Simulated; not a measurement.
# How long does r²SCAN take for GeSiH2OF?

GeSiH2OF (SMILES [F][Ge]1[O][SiH2]1) has 6 atoms, and is taken here as neutral and with spin multiplicity 2. A run at the r²SCAN-D4/def2-SVP level (88 basis functions) took 4.2 s, on 2 threads of an Intel Xeon at 2.5 GHz (Skylake/Cascade Lake).

Neighbour distances include: Ge–Si 2.63 Å, Ge–F 1.84 Å, Ge–O 1.98 Å, Si–O 1.59 Å. Single points, run with an electronic-structure code. Settings: unrestricted. Hardware for each run: 2 threads of an Intel Xeon at 2.5 GHz (Skylake/Cascade Lake).

| Method | Basis | Energy (hartree) | Wall time | Notes |
| --- | --- | --- | --- | --- |
| r²SCAN-D4 | def2-SVP (88 functions) | −2542.19390 | 4.2 s | no search from other starts |
| HF | STO-3G (39 functions) | −2510.32154 | 1.9 s |  |

No ratio is drawn from the two times, since the runs differ in settings.

The r²SCAN-D4/def2-SVP run was launched with `dft run input.yaml --threads 2 --pin off --max-ram 4350MiB --events-out events.jsonl --progress --plain --runs-dir runs`.

Each time is the wall time of a single run on a host shared with other jobs, which makes it rough. The times of the program are those of a development build of December 2026. Unless noted, its times include a search for a lower state from other starts. The results hold for the settings shown, and need not be converged.
